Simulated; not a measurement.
# Timings for CH3ClF3MoN: LDA, CCSD(T) and more

CH3ClF3MoN (SMILES C[N]=[Mo]([F])([F])([F])[Cl]) has 10 atoms, and is taken here as neutral and with spin multiplicity 1. A run at the CCSD(T)/def2-SVP level (134 basis functions) took 23 s, on 4 threads of an Intel Xeon Platinum 8488C (Sapphire Rapids). Every run below took under a minute.

Neighbour distances include: Mo–Cl 2.29 Å, Mo–F 1.85 to 1.86 Å, Mo–N 1.67 Å, C–N 1.41 Å. Single points, run with an electronic-structure code. Settings: core potential. Hardware for each run: 4 threads of an Intel Xeon Platinum 8488C (Sapphire Rapids).

| Method | Basis | Energy (hartree) | Correlation energy (hartree) | HOMO–LUMO gap (eV) | Dipole (D) | Wall time | Notes |
| --- | --- | --- | --- | --- | --- | --- | --- |
| LDA | def2-TZVPP (295 functions) | −918.72497 | – | 2.82 | – | 1.6 s |  |
| revPBE-D4 | def2-TZVPP (295 functions) | −922.89000 | – | 2.89 | – | 2.4 s |  |
| B97M-V | def2-TZVPP (295 functions) | −922.78076 | – | 3.26 | – | 9.5 s |  |
| r²SCAN-D4 | def2-TZVPP (295 functions) | −922.85715 | – | 3.17 | 4.36 | 5.0 s | also forces |
| CAM-B3LYP-D4 | def2-TZVPP (295 functions) | −922.85360 | – | 7.39 | – | 4.7 s |  |
| HSE06-D4 | def2-TZVPP (295 functions) | −922.41488 | – | 4.18 | – | 4.5 s |  |
| PBE0-D4 | def2-TZVPP (295 functions) | −922.44022 | – | 4.96 | – | 4.1 s |  |
| PBE-QIDH | def2-TZVPP (295 functions) | −922.23715 | – | – | – | 9.5 s | 10 frozen orbitals |
| MP2 | def2-TZVPP (295 functions) | −921.64969 | −1.93962 | – | – | 7.5 s | 10 frozen orbitals |
| RPA@PBE | def2-TZVPP (295 functions) | −922.41665 | −2.83565 | – | – | 8.5 s | 10 frozen orbitals |
| CCSD(T) | def2-SVP (134 functions) | −920.50566 | −1.47906 | – | – | 23 s | 10 frozen orbitals |

With matching settings and hardware, PBE-QIDH/def2-TZVPP took about 5.8 times as long as LDA/def2-TZVPP, MP2/def2-TZVPP about 4.6 times and RPA@PBE/def2-TZVPP about 5.2 times. No ratio to LDA/def2-TZVPP is drawn for r²SCAN-D4/def2-TZVPP or CCSD(T)/def2-SVP, since the runs differ in settings.

The CCSD(T)/def2-SVP run was launched with `dft run in.yaml --threads 4 --pin off --events-out ev --progress --plain --max-ram 11315MiB`.

Times are wall-clock times, each measured once on a shared host, where other jobs can slow it. The program was a development build of December 2026, and later builds may differ in speed. Unless noted, its times include a search for a lower state from other starts. The results hold for the settings shown, and need not be converged.
